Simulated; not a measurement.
# The cost of calculations on C2H5AlSn

C2H5AlSn has 9 atoms, and is taken here as neutral and with spin multiplicity 1. A run at the r²SCAN-D4/def2-SVP level (97 basis functions) took 4.5 s, on 2 threads of an Intel Xeon at 2.5 GHz (Skylake/Cascade Lake). Every run below took under ten seconds.

Neighbour distances include: Sn–C 2.26 Å, Al–C 2.00 Å, C–C 1.35 Å, Sn–H 1.83 Å. Single points, run with an electronic-structure code. Each one ran with 2 threads of an Intel Xeon at 2.5 GHz (Skylake/Cascade Lake).

| Method | Basis | Energy (hartree) | HOMO–LUMO gap (eV) | Wall time | Notes |
| --- | --- | --- | --- | --- | --- |
| r²SCAN-D4 | def2-SVP (97 functions) | −535.72231 | 2.01 | 4.5 s | no search from other starts; core potential |
| HF | STO-3G (51 functions) | −6279.90540 | – | 1.8 s |  |

No cost ratio is given, since the runs differ in settings.

The r²SCAN-D4/def2-SVP run was launched with `dft run input.yaml --threads 2 --pin off --max-ram 4350MiB --events-out events.jsonl --progress --plain --runs-dir runs`.

Times are wall-clock times, each measured once on a shared host, where other jobs can slow it. The times of the program are those of a development build of December 2026. Unless noted, its times include a search for a lower state from other starts. Results belong to these settings; their convergence is not shown here.
